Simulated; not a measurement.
What r²SCAN and CCSD(T) cost for CH8N2OSi2

CH8N2OSi2 (SMILES N[SiH](C=O)N[SiH3]) has 14 atoms, and is taken here as neutral and with spin multiplicity 1. A run at the CCSD(T)/def2-SVP level (132 basis functions) took 33 s, on 2 threads of an Arm Neoverse V2. Every run below took under a minute.

Neighbour distances include: Si–N 1.72 to 1.74 Å, Si–C 1.94 Å, C–O 1.21 Å, Si–H 1.49 to 1.50 Å. Single points, computed with an electronic-structure code. Each one ran with 2 threads of an Arm Neoverse V2.

Method   Basis                       Energy (hartree)  Correlation energy (hartree)  Wall time  Notes
MP2      def2-TZVPP (320 functions)  −805.40092        −1.05548                      15 s       14 frozen orbitals
CCSD(T)  def2-SVP (132 functions)    −804.78848        −0.92884                      33 s       14 frozen orbitals

No cost ratio is given, since the runs differ in settings.

Another geometry was used too. Neighbour distances include: Si–N 1.72 to 1.76 Å, Si–C 1.91 Å, C–O 1.21 Å, Si–H 1.46 to 1.48 Å. Single point, run with an electronic-structure code. Settings: def2-SVP (132 functions); no search from other starts. r²SCAN-D4 took 2.9 s on 2 threads of an Arm Neoverse V2. Result: energy −806.14840 hartree, HOMO–LUMO gap 3.24 eV.

The CCSD(T)/def2-SVP run was launched with:
    dft run input.yaml --threads 2 --pin off --max-ram 5220MiB --events-out events.jsonl --progress --plain --runs-dir runs

Times are wall-clock times, each measured once on a shared host, where other jobs can slow it. The program was a development build of December 2026, and later builds may differ in speed. Unless noted, its times include a search for a lower state from other starts. Results belong to these settings; their convergence is not shown here.
